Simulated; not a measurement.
# The cost of calculations on AlHSeO

AlHSeO has 4 atoms, and is taken here as neutral and with spin multiplicity 1. A run at the CCSD(T)/def2-TZVPP level (135 basis functions) needed 12 s, on 2 threads of an Arm Neoverse V2. Every run below took under a minute.

Neighbour distances: Al–Se 2.77 Å, Se–O 1.81 Å, Al–O 1.76 Å, Se–H 1.48 Å. Single points, run with an electronic-structure code. Settings: def2-TZVPP (135 functions). Hardware for each run: 2 threads of an Arm Neoverse V2.

| Method | Energy (hartree) | Correlation energy (hartree) | HOMO–LUMO gap (eV) | Wall time | Notes |
| --- | --- | --- | --- | --- | --- |
| PBE-D4 | −2719.29358 | – | – | 1.1 s |  |
| r²SCAN-D4 | −2719.78095 | – | – | 2.2 s |  |
| B3LYP-D4 | −2719.92434 | – | – | 1.5 s |  |
| PBE0-D4 | −2719.38214 | – | 5.50 | 1.4 s |  |
| ωB97M-V | −2719.69392 | – | – | 5.5 s |  |
| CCSD(T) | −2717.86172 | −0.60837 | – | 12 s | 15 frozen orbitals |

On like hardware and at like settings, r²SCAN-D4 took about 2.1 times as long as PBE-D4, ωB97M-V about 5.2 times and CCSD(T) about 11 times.

The CCSD(T) run was launched with `dft run in.yaml --threads 2 --pin off --events-out ev --progress --plain --max-ram 4352MiB`.

Each time is the wall time of a single run on a shared host, where other jobs can slow it. The program was a development build of December 2026, and later builds may differ in speed. Unless noted, its times include a search for a lower state from other starts. The results hold for the settings shown, and need not be converged.
